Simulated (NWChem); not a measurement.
The cost of calculations on C3H6B

C3H6B (SMILES B[C]1CC1) has 10 atoms, and is taken here as neutral and with spin multiplicity 2. A run at the B3LYP/6-31G* level needed 41 s in NWChem, on 1 thread of an Intel Xeon 6975P-C (Granite Rapids). Every run below took under a minute.

Neighbour distances: C–C 1.47 to 1.51 Å, B–C 1.48 Å, C–H 1.08 Å, B–H 1.17 Å. Single points with forces, computed with NWChem 7.3.0. Settings: unrestricted. Hardware for each run: 1 thread of an Intel Xeon 6975P-C (Granite Rapids).

Method  Basis                 Energy (hartree)  Wall time  Notes
HF      3-21G (48 functions)  −140.87992        2.8 s
B3LYP   6-31G*                −142.67318        41 s       Cartesian functions

No cost ratio is given, since the runs differ in settings.

The B3LYP/6-31G* run was launched with:
    python run.py

Each time is the wall time of a single run on a host shared with other jobs, which makes it rough. The results hold for the settings shown, and need not be converged.
